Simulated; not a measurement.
# How long does CCSD(T) take for C2H5ClSi?

C2H5ClSi has 9 atoms, and is taken here with a charge of +1 and with spin multiplicity 2. A run at the CCSD(T)/def2-SVP level (89 basis functions) took 6.0 s, on 2 threads of an Intel Xeon 6975P-C (Granite Rapids).

Neighbour distances include: Si–Cl 1.99 Å, Si–C 1.98 Å, C–C 1.44 Å, Si–H 1.47 Å. Single points, run with an electronic-structure code. Settings: unrestricted. Each run used 2 threads of an Intel Xeon 6975P-C (Granite Rapids).
- PBE0 (def2-TZVPD, 208 functions; also forces): 7.5 s; energy −828.29943 hartree
- MP2 (def2-TZVPP, 216 functions; 12 frozen orbitals): 3.9 s; energy −827.47527 hartree, correlation energy −0.61409 hartree
- CCSD(T) (def2-SVP, 89 functions; 12 frozen orbitals): 6.0 s; energy −827.05555 hartree, correlation energy −0.54907 hartree

No ratio to PBE0/def2-TZVPD is drawn for MP2/def2-TZVPP or CCSD(T)/def2-SVP, since the runs differ in settings.

Another geometry was used too. Neighbour distances include: Si–Cl 1.95 Å, Si–C 2.01 Å, C–C 1.45 Å, Si–H 1.44 Å. Single point, run with an electronic-structure code. Settings: def2-SVP (89 functions); unrestricted; no search from other starts. r²SCAN-D4 took 2.1 s on 2 threads of an Intel Xeon 6975P-C (Granite Rapids). Result: energy −828.20935 hartree.

The CCSD(T)/def2-SVP run was launched with `dft run input.yaml --threads 2 --pin off --max-ram 4350MiB --events-out events.jsonl --progress --plain --runs-dir runs`.

Each time is the wall time of a single run on a shared host, where other jobs can slow it. The program was a development build of December 2026, and later builds may differ in speed. Unless noted, its times include a search for a lower state from other starts. The results hold for the settings shown, and need not be converged.
